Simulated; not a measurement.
# What HF and r²SCAN cost for SiPH3Se

SiPH3Se (SMILES [SiH]=[PH+][SeH]) has 6 atoms, and is taken here with a charge of +1 and with spin multiplicity 2. A run at the r²SCAN-D4/def2-SVP level (83 basis functions) finished in 5.4 s, on 1 thread of an Arm Neoverse V1. Every run below took under ten seconds.

Neighbour distances include: P–Se 2.20 Å, Si–P 2.32 Å, Se–H 1.45 Å, P–H 1.40 Å. Single points, computed with an electronic-structure code. Settings: unrestricted. Each run used 1 thread of an Arm Neoverse V1.
- r²SCAN-D4 (def2-SVP, 83 functions; no search from other starts): 5.4 s; energy −3033.30808 hartree
- HF (STO-3G, 39 functions): 1.4 s; energy −2997.59797 hartree

No cost ratio is given, since the runs differ in settings.

The r²SCAN-D4/def2-SVP run was launched with `dft run input.yaml --threads 1 --pin off --max-ram 2610MiB --events-out events.jsonl --progress --plain --runs-dir runs`.

Each time is the wall time of a single run on a shared host, where other jobs can slow it. The program was a development build of December 2026, and later builds may differ in speed. Unless noted, its times include a search for a lower state from other starts. The results hold for the settings shown, and need not be converged.
